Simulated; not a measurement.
# How long does CCSD(T) take for C5H7NSi?

C5H7NSi (SMILES CC1=C(C#N)[SiH2]C1) has 14 atoms, and is taken here as neutral and with spin multiplicity 1. A run at the CCSD(T)/def2-SVP level (137 basis functions) took 20 s, on 4 threads of an Arm Neoverse V2. Every run below took under a minute.

Neighbour distances include: Si–C 1.88 to 1.92 Å, C–N 1.16 Å, C–C 1.37 to 1.53 Å, Si–H 1.49 Å. Single points, run with an electronic-structure code. Each run used 4 threads of an Arm Neoverse V2.

| Method | Basis | Energy (hartree) | Correlation energy (hartree) | Wall time | Notes |
| --- | --- | --- | --- | --- | --- |
| MP2 | def2-TZVPP (326 functions) | −537.97067 | −1.10687 | 9.0 s | 11 frozen orbitals |
| CCSD(T) | def2-SVP (137 functions) | −537.48797 | −1.00380 | 20 s | 11 frozen orbitals |

No ratio is drawn from the two times, since the runs differ in settings.

Another geometry was used too. Neighbour distances include: Si–C 1.90 to 1.93 Å, C–N 1.15 Å, C–C 1.35 to 1.51 Å, Si–H 1.46 Å. Single point, run with an electronic-structure code. Settings: def2-SVP (137 functions); no search from other starts. r²SCAN-D4 took 1.6 s on 4 threads of an Arm Neoverse V2. Result: energy −538.48786 hartree.

The CCSD(T)/def2-SVP run was launched with `dft run input.yaml --threads 4 --pin off --max-ram 7830MiB --events-out events.jsonl --progress --plain --runs-dir runs`.

Times are wall-clock times, each measured once on a shared host, where other jobs can slow it. The times of the program are those of a development build of December 2026. Unless noted, its times include a search for a lower state from other starts. The results hold for the settings shown, and need not be converged.
